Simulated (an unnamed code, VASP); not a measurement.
# CuTe: results and run times by method

The system is a crystal of composition CuTe. A relaxation of cell and atoms at the r²SCAN level (4 atoms, 6×6×4 k mesh) finished in 59 s in the unnamed code, on 1 thread of an Intel Xeon 6975P-C (Granite Rapids).

Starting cell: 4 atoms, space group P6_3mc, edges of 4.477, 4.477 and 7.290 Å, angles of 90°, 90° and 120°, 31.64 Å³ per atom. Relaxation of cell and atoms, computed with the unnamed code. Settings: plane waves to 500 eV with PAW; a 6×6×4 k mesh; no spin polarisation. r²SCAN took 59 s on 1 thread of an Intel Xeon 6975P-C (Granite Rapids). Result: relaxed volume 24.97 Å³/atom, no gap.

Another cell: 4 atoms, space group P6_3mc, edges of 4.477, 4.477 and 7.332 Å, angles of 90°, 90° and 120°, 31.81 Å³ per atom. Single point with forces, stress, populations and fields on a grid, run with VASP 6.6.1. Settings: plane waves to 600 eV with PAW (Cu, Te); a 5×5×3 k mesh; spin-polarised; LDA+U (U = 6 eV on Cu), with 1 MPI rank on an AMD EPYC (Zen 5). Result: no gap, pressure −9.7 GPa, largest force 0.028 eV/Å.

The r²SCAN run was launched with `dft run input.yaml --threads 1 --pin off --max-ram 2560MiB --backend cpu --events-out ev --progress --plain --runs-dir out`.

Times are wall-clock times, each measured once on a shared host, where other jobs can slow it. The times of the unnamed code are those of a development build of December 2026. Results belong to these settings; their convergence is not shown here.
